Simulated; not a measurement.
# Timings for CH6AlBGe: HF and r²SCAN

CH6AlBGe has 10 atoms, and is taken here as neutral and with spin multiplicity 1. A run at the r²SCAN-D4/def2-SVP level (108 basis functions) took 1.1 s, on 2 threads of an Intel Xeon 6975P-C (Granite Rapids). Every run below took under ten seconds.

Neighbour distances include: Al–Ge 2.40 Å, Ge–C 2.19 Å, Al–C 2.00 Å, Al–B 2.21 Å. Single points, computed with an electronic-structure code. Hardware for each run: 2 threads of an Intel Xeon 6975P-C (Granite Rapids).
- r²SCAN-D4 (def2-SVP, 108 functions; no search from other starts): 1.1 s; energy −2385.48223 hartree, HOMO–LUMO gap 3.58 eV
- HF (STO-3G, 43 functions): 0.16 s; energy −2355.95221 hartree

No ratio is drawn from the two times, since the runs differ in settings.

The r²SCAN-D4/def2-SVP run was launched with `dft run input.yaml --threads 2 --pin off --max-ram 4350MiB --events-out events.jsonl --progress --plain --runs-dir runs`.

Each time is the wall time of a single run on a shared host, where other jobs can slow it. The times of the program are those of a development build of December 2026. Unless noted, its times include a search for a lower state from other starts. Results belong to these settings; their convergence is not shown here.
